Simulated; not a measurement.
# How long does HSE06 take for In32O47Cl?

The system is a supercell of composition In32O47Cl with a charge of +1 per cell. A run at the HSE06 level (80 atoms, 1×1×1 k mesh) needed 2.6 min, on 8 threads of an Arm Neoverse V1, building on an earlier run. Every run below took under five minutes.

Cell: 80 atoms, edges of 10.289 Å, angles of 90°, 13.61 Å³ per atom. Single points with forces, run with an electronic-structure code. Settings: no spin polarisation. Each one ran with 8 threads of an Arm Neoverse V1.
- PBE (plane waves to 420 eV with PAW (an earlier set); 2×2×2 shifted mesh; started from an earlier run; also populations and analysis of states): 1.7 min; gap 2.03 eV, largest force 0.077 eV/Å
- r²SCAN (plane waves to 500 eV with PAW (an earlier set); 1×1×1 mesh): 20 s; gap 1.44 eV, largest force 0.179 eV/Å
- HSE06 (plane waves to 420 eV with PAW (an earlier set); 1×1×1 mesh; started from an earlier run; also populations and analysis of states): 2.6 min; gap 2.40 eV, largest force 0.313 eV/Å

No ratio to PBE is drawn for r²SCAN or HSE06, since the runs differ in settings.

The HSE06 run was launched with `dft run input.yaml --threads 8 --pin off --max-ram 19783MiB --backend cpu --events-out ev --progress --plain --runs-dir out`.

Each time is the wall time of a single run on a host shared with other jobs, which makes it rough. The program was a development build of December 2026, and later builds may differ in speed. Gaps lie between the cell's highest filled and lowest empty level on the k mesh. Results belong to these settings; their convergence is not shown here.
